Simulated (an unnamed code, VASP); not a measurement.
# What r²SCAN cost for Pt2SiN4

The system is a crystal of composition Pt2SiN4. A relaxation of cell and atoms at the r²SCAN+rVV10 level (7 atoms, 6×6×6 k mesh) needed 30 s in the unnamed code, on 4 threads of an Arm Neoverse V2.

Starting cell: 7 atoms, space group P-42m, edges of 4.090, 4.090 and 4.814 Å, angles of 90°, 11.50 Å³ per atom. Relaxation of cell and atoms, run with the unnamed code. Settings: plane waves to 500 eV with PAW; a 6×6×6 k mesh; no spin polarisation. r²SCAN+rVV10 took 30 s on 4 threads of an Arm Neoverse V2. Result: relaxed volume 11.52 Å³/atom, no gap.

The cell is the same as at the start above. Single point with forces and stress, computed with VASP 6.6.1. Settings: plane waves to 600 eV with PAW (N, Pt, Si); a 6×6×6 k mesh; no spin polarisation; PBEsol with 1 MPI rank on an AMD EPYC (Zen 5). Result: no gap, pressure 0.2 GPa, largest force 0.035 eV/Å.

The r²SCAN+rVV10 run was launched with `dft run input.yaml --threads 4 --pin off --max-ram 4608MiB --backend cpu --events-out ev --progress --plain --runs-dir out`.

Each time is the wall time of a single run on a shared host, where other jobs can slow it. The times of the unnamed code are those of a development build of December 2026. The results hold for the settings shown, and need not be converged.
